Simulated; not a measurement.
# SnSi2NH3: results and run times by method

SnSi2NH3 (SMILES [Si-]#[N+][SiH]=[SnH2]) has 7 atoms, and is taken here as neutral and with spin multiplicity 1. A run at the r²SCAN-D4/def2-SVP level (91 basis functions) took 1.6 s, on 1 thread of an Intel Xeon 6975P-C (Granite Rapids).

Neighbour distances: Sn–Si 2.55 Å, Si–N 1.61 to 1.69 Å, Sn–H 1.80 to 1.84 Å, Si–H 1.48 Å. Single points, run with an electronic-structure code. Hardware for each run: 1 thread of an Intel Xeon 6975P-C (Granite Rapids).

| Method | Basis | Energy (hartree) | HOMO–LUMO gap (eV) | Wall time | Notes |
| --- | --- | --- | --- | --- | --- |
| r²SCAN-D4 | def2-SVP (91 functions) | −849.54943 | 1.70 | 1.6 s | no search from other starts; core potential |
| HF | STO-3G (53 functions) | −6589.86674 | – | 0.60 s |  |

No cost ratio is given, since the runs differ in settings.

The r²SCAN-D4/def2-SVP run was launched with `dft run input.yaml --threads 1 --pin off --max-ram 2610MiB --events-out events.jsonl --progress --plain --runs-dir runs`.

Each time is the wall time of a single run on a shared host, where other jobs can slow it. The program was a development build of December 2026, and later builds may differ in speed. Unless noted, its times include a search for a lower state from other starts. The results hold for the settings shown, and need not be converged.
